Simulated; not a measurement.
# Timings for C4H3BrF2O2: HF and r²SCAN

C4H3BrF2O2 (SMILES FC1=C(Br)OC(F)OC1) has 12 atoms, and is taken here as neutral and with spin multiplicity 1. A run at the r²SCAN-D4/def2-SVP level (159 basis functions) finished in 2.7 s, on 4 threads of an Arm Neoverse V1.

Neighbour distances include: C–Br 1.87 Å, C–F 1.34 to 1.38 Å, C–O 1.36 to 1.42 Å, C–C 1.33 to 1.50 Å. Single points, computed with an electronic-structure code. Each one ran with 4 threads of an Arm Neoverse V1.

| Method | Basis | Energy (hartree) | Wall time | Notes |
| --- | --- | --- | --- | --- |
| r²SCAN-D4 | def2-SVP (159 functions) | −3077.53305 | 2.7 s | no search from other starts |
| HF | STO-3G (61 functions) | −3039.78606 | 0.36 s |  |

No ratio is drawn from the two times, since the runs differ in settings.

The r²SCAN-D4/def2-SVP run was launched with `dft run input.yaml --threads 4 --pin off --max-ram 7830MiB --events-out events.jsonl --progress --plain --runs-dir runs`.

Each time is the wall time of a single run on a host shared with other jobs, which makes it rough. The program was a development build of December 2026, and later builds may differ in speed. Unless noted, its times include a search for a lower state from other starts. The results hold for the settings shown, and need not be converged.
